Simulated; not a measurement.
# Timings for C3H8BrNSi2: r²SCAN, CCSD(T) and more

C3H8BrNSi2 (SMILES N#CC[SiH2]C[SiH2]Br) has 15 atoms, and is taken here as neutral and with spin multiplicity 1. A run at the CCSD(T)/def2-SVP level (164 basis functions) needed 71 s, on 4 threads of an Arm Neoverse V1.

Neighbour distances include: Si–Br 2.26 Å, Si–C 1.88 to 1.92 Å, C–N 1.17 Å, C–C 1.45 Å. Single points, computed with an electronic-structure code. Each one ran with 4 threads of an Arm Neoverse V1.

| Method | Basis | Energy (hartree) | Correlation energy (hartree) | HOMO–LUMO gap (eV) | Dipole (D) | Wall time | Notes |
| --- | --- | --- | --- | --- | --- | --- | --- |
| PBE0 | def2-SVPD (233 functions) | −3325.71684 | – | 8.03 | 3.84 | 10 s | also forces |
| MP2 | def2-TZVPP (368 functions) | −3324.35034 | −1.20750 | – | – | 26 s | 23 frozen orbitals |
| CCSD(T) | def2-SVP (164 functions) | −3323.51298 | −1.08699 | – | – | 71 s | 23 frozen orbitals |

No ratio to PBE0/def2-SVPD is drawn for MP2/def2-TZVPP or CCSD(T)/def2-SVP, since the runs differ in settings.

Another geometry was used too. Neighbour distances include: Si–Br 2.22 Å, Si–C 1.89 to 1.92 Å, C–N 1.14 Å, C–C 1.43 Å. Single point, run with an electronic-structure code. Settings: def2-SVP (164 functions); no search from other starts. r²SCAN-D4 took 3.3 s on 4 threads of an Arm Neoverse V1. Result: energy −3326.28712 hartree.

The CCSD(T)/def2-SVP run was launched with `dft run input.yaml --threads 4 --pin off --max-ram 7830MiB --events-out events.jsonl --progress --plain --runs-dir runs`.

Times are wall-clock times, each measured once on a shared host, where other jobs can slow it. The times of the program are those of a development build of December 2026. Unless noted, its times include a search for a lower state from other starts. Results belong to these settings; their convergence is not shown here.
